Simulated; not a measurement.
CSSnZn: results and run times by method

CSSnZn (SMILES [Zn][S][C]#[Sn-]) has 4 atoms, and is taken here with a charge of −1 and with spin multiplicity 2. A run at the r²SCAN-D4/def2-SVPD level (113 basis functions) finished in 8.1 s, on 2 threads of an Arm Neoverse V2. Every run below took under a minute.

Neighbour distances: Sn–C 1.94 Å, Zn–S 2.63 Å, C–S 1.66 Å. Single points, computed with an electronic-structure code. Settings: unrestricted. Hardware for each run: 2 threads of an Arm Neoverse V2.

Method     Basis                      Energy (hartree)  Wall time  Notes
r²SCAN-D4  def2-SVPD (113 functions)  −2429.60244       8.1 s      no search from other starts; core potential
HF         STO-3G (59 functions)      −8151.12577       49 s

No ratio is drawn from the two times, since the runs differ in settings. ⟨S²⟩ of the unrestricted determinant reaches 3.58, against 0.75 for a pure spin state.

The r²SCAN-D4/def2-SVPD run was launched with:
    dft run input.yaml --threads 2 --pin off --max-ram 4350MiB --events-out events.jsonl --progress --plain --runs-dir runs

Times are wall-clock times, each measured once on a host shared with other jobs, which makes it rough. The program was a development build of December 2026, and later builds may differ in speed. Unless noted, its times include a search for a lower state from other starts. Results belong to these settings; their convergence is not shown here.
